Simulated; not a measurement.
# Timings for WH6: LDA and PBE0

WH6 has 7 atoms, and is taken here as neutral and with spin multiplicity 1. A geometry optimisation at the PBE0/def2-SVP level (62 basis functions) took 30 s, on 1 thread of an Arm Neoverse V2.

Neighbour distances at the start: W–H 1.70 to 1.71 Å, H–H 0.72 Å. No bond of normal length joins WH4 and H2, which come within 2.32 Å. Geometry optimisation, computed with an electronic-structure code. Settings: def2-SVP (62 functions); core potential. PBE0 took 30 s on 1 thread of an Arm Neoverse V2. Result: energy −70.44848 hartree, dipole 0.13 D.

Neighbour distances at the start: W–H 1.70 to 1.71 Å, H–H 0.72 Å. No bond of normal length joins WH4 and H2, which come within 2.57 Å. Geometry optimisation, computed with an electronic-structure code. Settings: def2-mTZVP (54 functions); core potential. LDA took 29 s on 1 thread of an Intel Xeon Platinum 8488C (Sapphire Rapids). Result: energy −70.29474 hartree, dipole 1.64 D.

The PBE0/def2-SVP run was launched with `dft run input.yaml --threads 1 --pin off --max-ram 2048MiB --backend cpu --events-out ev --progress --plain --runs-dir out`.

Times are wall-clock times, each measured once on a host shared with other jobs, which makes it rough. The program was a development build of December 2026, and later builds may differ in speed. Unless noted, its times include a search for a lower state from other starts. Results belong to these settings; their convergence is not shown here.
